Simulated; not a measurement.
# C2H4FMg at 6 levels of theory: results, times and hardware

C2H4FMg (SMILES [CH3][Mg][CH+]F) has 8 atoms, and is taken here with a charge of +1 and with spin multiplicity 1. A run at the CCSD(T)/def2-TZVPP level (181 basis functions) finished in 61 s, on 2 threads of an Arm Neoverse V2.

Neighbour distances: Mg–C 2.05 to 2.31 Å, C–F 1.26 Å, C–H 1.09 to 1.11 Å. Single points, run with an electronic-structure code. Settings: def2-TZVPP (181 functions). Hardware for each run: 2 threads of an Arm Neoverse V2.
- PBE-D4: 8.5 s; energy −377.92371 hartree
- r²SCAN-D4: 12 s; energy −378.12797 hartree
- B3LYP-D4: 2.0 s; energy −378.28237 hartree
- PBE0-D4: 2.1 s; energy −377.94947 hartree, HOMO–LUMO gap 2.00 eV
- ωB97M-V: 7.5 s; energy −378.17350 hartree
- CCSD(T) (4 frozen orbitals): 61 s; energy −377.66946 hartree, correlation energy −0.81426 hartree

With matching settings and hardware, r²SCAN-D4 took about 1.4 times as long as PBE-D4, ωB97M-V about 0.88 times and CCSD(T) about 7.1 times. A ratio under one can come from fewer iterations or a quieter host.

The CCSD(T) run was launched with `dft run in.yaml --threads 2 --pin off --events-out ev --progress --plain --max-ram 4352MiB`.

Each time is the wall time of a single run on a host shared with other jobs, which makes it rough. The times of the program are those of a development build of December 2026. Unless noted, its times include a search for a lower state from other starts. The results hold for the settings shown, and need not be converged.
